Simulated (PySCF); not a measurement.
# The cost of calculations on CH6O3Si2

CH6O3Si2 (SMILES O=C[SiH2]O[SiH2]O) has 12 atoms, and is taken here as neutral and with spin multiplicity 1. An NMR calculation at the B3LYP/pcSseg-1 level (146 basis functions) finished in 13 s in PySCF, on 1 thread of an Arm Neoverse V1. Every run below took under a minute.

Neighbour distances include: Si–O 1.64 to 1.67 Å, Si–C 1.93 Å, C–O 1.21 Å, Si–H 1.48 to 1.49 Å. NMR calculations, computed with PySCF 2.14.0 (with in-house routines). Settings: pcSseg-1 (146 functions); density fitting. Hardware for each run: 1 thread of an Arm Neoverse V1.
- KT3: 20 s; mean C shielding −46.2 ppm, mean H shielding 25.26 ppm, HOMO–LUMO gap 3.17 eV
- PBE: 20 s; mean C shielding −72.3 ppm, mean H shielding 24.83 ppm, HOMO–LUMO gap 2.90 eV
- B3LYP: 13 s; mean C shielding −74.2 ppm, mean H shielding 25.28 ppm, HOMO–LUMO gap 5.08 eV
- BHandHLYP: 13 s; mean C shielding −69.9 ppm, mean H shielding 25.52 ppm, HOMO–LUMO gap 8.28 eV
- PBE0: 13 s; mean C shielding −69.5 ppm, mean H shielding 25.09 ppm, HOMO–LUMO gap 5.55 eV

On like hardware and at like settings, PBE0 took about 0.65 times as long as PBE. A ratio under one can come from fewer iterations or a quieter host.

Each time is the wall time of a single run on a shared host, where other jobs can slow it. Results belong to these settings; their convergence is not shown here.
